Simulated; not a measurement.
# The cost of calculations on C4H5F3O2

C4H5F3O2 (SMILES CC1OC1OC(F)(F)F) has 14 atoms, and is taken here as neutral and with spin multiplicity 1. A run at the r²SCAN-D4/def2-SVP level (151 basis functions) needed 1.8 s, on 4 threads of an Arm Neoverse V1. Every run below took under ten seconds.

Neighbour distances: C–F 1.32 to 1.35 Å, C–O 1.32 to 1.42 Å, C–C 1.47 to 1.50 Å, C–H 1.09 Å. Single points, computed with an electronic-structure code. Hardware for each run: 4 threads of an Arm Neoverse V1.

| Method | Basis | Energy (hartree) | Wall time | Notes |
| --- | --- | --- | --- | --- |
| r²SCAN-D4 | def2-SVP (151 functions) | −604.64225 | 1.8 s | no search from other starts |
| HF | STO-3G (50 functions) | −594.31875 | 0.24 s |  |

No cost ratio is given, since the runs differ in settings.

The r²SCAN-D4/def2-SVP run was launched with `dft run input.yaml --threads 4 --pin off --max-ram 7830MiB --events-out events.jsonl --progress --plain --runs-dir runs`.

Times are wall-clock times, each measured once on a host shared with other jobs, which makes it rough. The times of the program are those of a development build of December 2026. Unless noted, its times include a search for a lower state from other starts. Results belong to these settings; their convergence is not shown here.
